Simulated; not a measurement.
# How long does PBE0 take for C9H14ClN?

C9H14ClN has 25 atoms, and is taken here with a charge of +1 and with spin multiplicity 2. A run at the PBE0-D4/def2-TZVP level (431 basis functions) took 71 s, on 4 threads of an Arm Neoverse V1. Every run below took under five minutes.

Neighbour distances: C–Cl 2.15 Å, C–N 1.37 to 1.47 Å, C–C 1.37 to 1.53 Å, C–H 1.10 to 1.11 Å. Single points, computed with an electronic-structure code. Hardware for each run: 4 threads of an Arm Neoverse V1.
- PBE-D4 (def2-TZVP, 431 functions; unrestricted; no search from other starts; started from an earlier run): 17 s; energy −865.50132 hartree
- r²SCAN (6-31G, 131 functions; restricted open-shell; also forces): 22 s; energy −865.64214 hartree
- PBE0-D4 (def2-TZVP, 431 functions; unrestricted; no search from other starts): 71 s; energy −865.57694 hartree

No ratio to PBE-D4/def2-TZVP is drawn for r²SCAN/6-31G or PBE0-D4/def2-TZVP, since the runs differ in settings.

The PBE0-D4/def2-TZVP run was launched with `dft run in.yaml --threads 4 --pin off --events-out ev --progress --plain --max-ram 6963MiB`.

Each time is the wall time of a single run on a shared host, where other jobs can slow it. The times of the program are those of a development build of December 2026. Unless noted, its times include a search for a lower state from other starts. Results belong to these settings; their convergence is not shown here.
